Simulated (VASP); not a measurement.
# Timings for Be4TeSe3: PBE and HSE06

The system is a crystal of composition Be4TeSe3. A run at the HSE06 level (8 atoms, 6×6×6 k mesh) needed 39 min in VASP, with 8 MPI ranks on an AMD EPYC 9R45 (Zen 5).

Cell: 8 atoms, space group I-42m, edges of 6.496 Å, angles of 131.8°, 131.8° and 70.6°, 18.67 Å³ per atom. Single points with forces and stress, computed with VASP 6.6.1. Settings: plane waves to 520 eV with PAW (Be, Se, Te); a 6×6×6 k mesh; no spin polarisation. Each one ran with 8 MPI ranks on an AMD EPYC 9R45 (Zen 5).
- PBE: 17 s; gap 2.33 eV, pressure 0.0 GPa, largest force 0.004 eV/Å
- HSE06 (PRECFOCK = Fast): 39 min; gap 3.15 eV, pressure −1.6 GPa, largest force 0.020 eV/Å

No ratio is drawn from the two times, since the runs differ in settings. The gap is 0.82 eV wider with HSE06 than with PBE. The time of HSE06 includes a first step with PBE, which took 16 s.

Each step of the HSE06 run was launched with `mpirun -np 8 vasp_std > vasp.out`.

Times are wall-clock times, each measured once on a shared host, where other jobs can slow it. Gaps are read on the k mesh, which can miss the band edges. The results hold for the settings shown, and need not be converged.
